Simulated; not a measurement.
# Timings for SiPN2H5: LDA and r²SCANh

SiPN2H5 has 9 atoms, and is taken here with a charge of −1 and with spin multiplicity 2. A run at the r²SCANh-D3(BJ)/cc-pVDZ level (89 basis functions) took 38 s, on 2 threads of an Arm Neoverse V1. Every run below took under a minute.

Neighbour distances include: Si–P 2.20 Å, P–N 1.79 Å, Si–N 1.69 to 1.70 Å, P–H 1.43 Å. Single points, run with an electronic-structure code. Each run used 2 threads of an Arm Neoverse V1.

| Method | Basis | Energy (hartree) | Wall time | Notes |
| --- | --- | --- | --- | --- |
| LDA | 6-31G* (74 functions) | −739.91793 | 1.7 s | unrestricted |
| r²SCANh-D3(BJ) | cc-pVDZ (89 functions) | −743.16435 | 38 s | restricted open-shell |

No ratio is drawn from the two times, since the runs differ in settings.

The r²SCANh-D3(BJ)/cc-pVDZ run was launched with `dft run in.yaml --threads 2 --pin off --events-out ev --progress --plain --max-ram 4352MiB`.

Each time is the wall time of a single run on a shared host, where other jobs can slow it. The program was a development build of December 2026, and later builds may differ in speed. Unless noted, its times include a search for a lower state from other starts. Results belong to these settings; their convergence is not shown here.
